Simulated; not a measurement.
# What PBEsol and HSE06 cost for MgSi71N96

The system is a supercell of composition MgSi71N96 with a charge of −2 per cell. A run at the HSE06 level (168 atoms, 1×1×1 shifted k mesh) took 66 s, on one NVIDIA GB200 GPU and 8 threads of an Arm Neoverse V2. Every run below took under five minutes.

Cell: 168 atoms, edges of 15.249, 15.249 and 8.731 Å, angles of 90°, 90° and 120°, 10.47 Å³ per atom. Single point with forces, populations and analysis of states, computed with an electronic-structure code. Settings: plane waves to 420 eV with PAW; a 1×1×1 shifted k mesh; no spin polarisation; symmetry off. HSE06 took 66 s on one NVIDIA GB200 GPU and 8 threads of an Arm Neoverse V2. Result: gap 5.66 eV, largest force 0.244 eV/Å.

Starting cell: 168 atoms, edges of 15.249, 15.249 and 8.731 Å, angles of 90°, 90° and 120°, 10.47 Å³ per atom. Its atoms' positions may differ from those above. Relaxation of the atoms, computed with an electronic-structure code. Further output: populations. Settings: plane waves to 420 eV with PAW; a 1×1×1 shifted k mesh; no spin polarisation; symmetry off. PBEsol took 11 s on one NVIDIA GB200 GPU and 8 threads of an Arm Neoverse V2. Result: gap 4.16 eV.

The HSE06 run was launched with `dft run in.yaml --threads 8 --pin off --max-ram 118750MiB --runs-dir r --events-out ev --progress --plain --backend cuda --devices 0, --max-vram 170GiB`.

Times are wall-clock times, each measured once on a host shared with other jobs, which makes it rough. Other jobs may have used the GPU too. The program was a development build of December 2026, and later builds may differ in speed. Gaps lie between the cell's highest filled and lowest empty level on the k mesh. The 1×1×1 mesh is coarse, and a denser one would cost more. Results belong to these settings; their convergence is not shown here.
